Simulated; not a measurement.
# Timings for InHSeO: PBE, CCSD(T) and more

InHSeO has 4 atoms, and is taken here as neutral and with spin multiplicity 1. A run at the CCSD(T)/def2-TZVPP level (143 basis functions) finished in 49 s, on 2 threads of an Arm Neoverse V1. Every run below took under a minute.

Neighbour distances: In–Se 2.95 Å, In–O 2.12 Å, Se–O 1.78 Å, Se–H 1.48 Å. Single points, computed with an electronic-structure code. Settings: def2-TZVPP (143 functions); core potential. Each one ran with 2 threads of an Arm Neoverse V1.

| Method | Energy (hartree) | Correlation energy (hartree) | HOMO–LUMO gap (eV) | Wall time | Notes |
| --- | --- | --- | --- | --- | --- |
| PBE-D4 | −2667.14420 | – | – | 1.9 s |  |
| r²SCAN-D4 | −2667.59172 | – | – | 4.3 s |  |
| B3LYP-D4 | −2667.68043 | – | – | 2.9 s |  |
| PBE0-D4 | −2667.20514 | – | 4.59 | 2.9 s |  |
| ωB97M-V | −2667.35813 | – | – | 9.0 s |  |
| CCSD(T) | −2665.35591 | −0.81449 | – | 49 s | 14 frozen orbitals |

At the same numerical settings on the same kind of machine, r²SCAN-D4 took about 2.2 times as long as PBE-D4, ωB97M-V about 4.7 times and CCSD(T) about 26 times.

The CCSD(T) run was launched with `dft run in.yaml --threads 2 --pin off --events-out ev --progress --plain --max-ram 4352MiB`.

Times are wall-clock times, each measured once on a host shared with other jobs, which makes it rough. The program was a development build of December 2026, and later builds may differ in speed. Unless noted, its times include a search for a lower state from other starts. Results belong to these settings; their convergence is not shown here.
